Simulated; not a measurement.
# The cost of calculations on AlGeNH3

AlGeNH3 (SMILES [AlH2][N]=[GeH]) has 6 atoms, and is taken here as neutral and with spin multiplicity 2. A run at the r²SCAN-D4/def2-SVP level (79 basis functions) needed 5.1 s, on 1 thread of an Arm Neoverse V1.

Neighbour distances: Ge–N 1.71 Å, Al–N 1.78 Å, Ge–H 1.66 Å, Al–H 1.54 Å. Single points, computed with an electronic-structure code. Settings: unrestricted. Each one ran with 1 thread of an Arm Neoverse V1.

| Method | Basis | Energy (hartree) | Wall time | Notes |
| --- | --- | --- | --- | --- |
| r²SCAN-D4 | def2-SVP (79 functions) | −2375.48904 | 5.1 s | no search from other starts |
| HF | STO-3G (35 functions) | −2346.21052 | 0.72 s |  |

No ratio is drawn from the two times, since the runs differ in settings.

The r²SCAN-D4/def2-SVP run was launched with `dft run input.yaml --threads 1 --pin off --max-ram 2610MiB --events-out events.jsonl --progress --plain --runs-dir runs`.

Each time is the wall time of a single run on a host shared with other jobs, which makes it rough. The program was a development build of December 2026, and later builds may differ in speed. Unless noted, its times include a search for a lower state from other starts. Results belong to these settings; their convergence is not shown here.
